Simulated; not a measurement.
# How long does r²SCAN take for CHCuFLiSi?

CHCuFLiSi has 6 atoms, and is taken here as neutral and with spin multiplicity 1. A run at the r²SCAN-D4/def2-SVP level (91 basis functions) needed 2.9 s, on 2 threads of an Intel Xeon at 2.5 GHz (Skylake/Cascade Lake). Every run below took under ten seconds.

Neighbour distances include: Cu–F 1.71 Å, Cu–C 1.91 Å, Li–Cu 2.40 Å, Si–C 1.76 Å. Single points, run with an electronic-structure code. Hardware for each run: 2 threads of an Intel Xeon at 2.5 GHz (Skylake/Cascade Lake).

| Method | Basis | Energy (hartree) | Wall time | Notes |
| --- | --- | --- | --- | --- |
| r²SCAN-D4 | def2-SVP (91 functions) | −2075.52967 | 2.9 s | no search from other starts |
| HF | STO-3G (43 functions) | −2049.18051 | 5.4 s |  |

No cost ratio is given, since the runs differ in settings.

The r²SCAN-D4/def2-SVP run was launched with `dft run input.yaml --threads 2 --pin off --max-ram 4350MiB --events-out events.jsonl --progress --plain --runs-dir runs`.

Times are wall-clock times, each measured once on a host shared with other jobs, which makes it rough. The times of the program are those of a development build of December 2026. Unless noted, its times include a search for a lower state from other starts. The results hold for the settings shown, and need not be converged.
